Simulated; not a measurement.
# VN at 11 levels of theory: results, times and hardware

VN has 2 atoms, and is taken here with a charge of +1 and with spin multiplicity 2. A run at the CCSDTQ/def2-SVP level (45 basis functions) finished in 41 s, on one NVIDIA H100 GPU and 2 threads of an AMD EPYC 7R13 (Zen 3). Every run below took under a minute.

Neighbour distances: V–N 1.51 Å. Single points, computed with an electronic-structure code. Settings: def2-SVP (45 functions).

| Method | Energy (hartree) | Correlation energy (hartree) | Wall time | Hardware | Notes |
| --- | --- | --- | --- | --- | --- |
| LDA | −995.65633 | – | 0.91 s | 1 thread, AMD EPYC 7R13 (Zen 3) | unrestricted |
| PBE | −997.96400 | – | 1.5 s | 1 thread, AMD EPYC 7R13 (Zen 3) | unrestricted |
| r²SCAN | −998.18289 | – | 2.6 s | 1 thread, AMD EPYC 7R13 (Zen 3) | unrestricted |
| HF | −996.82188 | – | 6.0 s | 1 thread, AMD EPYC 7R13 (Zen 3) | unrestricted |
| B3LYP | −998.24454 | – | 1.5 s | 1 thread, AMD EPYC 7R13 (Zen 3) | unrestricted |
| PBE0 | −997.95447 | – | 1.3 s | 1 thread, AMD EPYC 7R13 (Zen 3) | unrestricted |
| ωB97M-V | −998.14679 | – | 5.5 s | 1 thread, AMD EPYC 7R13 (Zen 3) | unrestricted |
| B2PLYP | −997.92281 | – | 7.5 s | 1 thread, AMD EPYC 7R13 (Zen 3) | 10 frozen orbitals; unrestricted |
| RPA@PBE | −997.23098 | −0.49538 | 2.5 s | 1 thread, AMD EPYC 7R13 (Zen 3) | 10 frozen orbitals; unrestricted |
| CCSDT(Q) | −997.13494 | −0.37307 | 29 s | 1 thread, AMD EPYC 7R13 (Zen 3) | 10 frozen orbitals; restricted open-shell |
| CCSDTQ | −997.13437 | −0.37250 | 41 s | 1 × NVIDIA H100 + 2 threads, AMD EPYC 7R13 (Zen 3) | 10 frozen orbitals; restricted open-shell |

No ratio to PBE is drawn for the higher levels, because of different hardware or settings or searches for a lower state. ⟨S²⟩ of the unrestricted determinant reaches 2.20, against 0.75 for a pure spin state. The T1 diagnostic reaches 0.066, so coupled cluster is less dependable here than usual.

The CCSDTQ run was launched with `dft run in.yaml --threads 2 --pin off --events-out ev --progress --plain --max-ram 16896MiB --backend cuda --devices 0, --max-vram 18GiB`.

Each time is the wall time of a single run on a host shared with other jobs, which makes it rough. Other jobs may have used the GPU too. The times of the program are those of a development build of December 2026. Unless noted, its times include a search for a lower state from other starts. The results hold for the settings shown, and need not be converged.
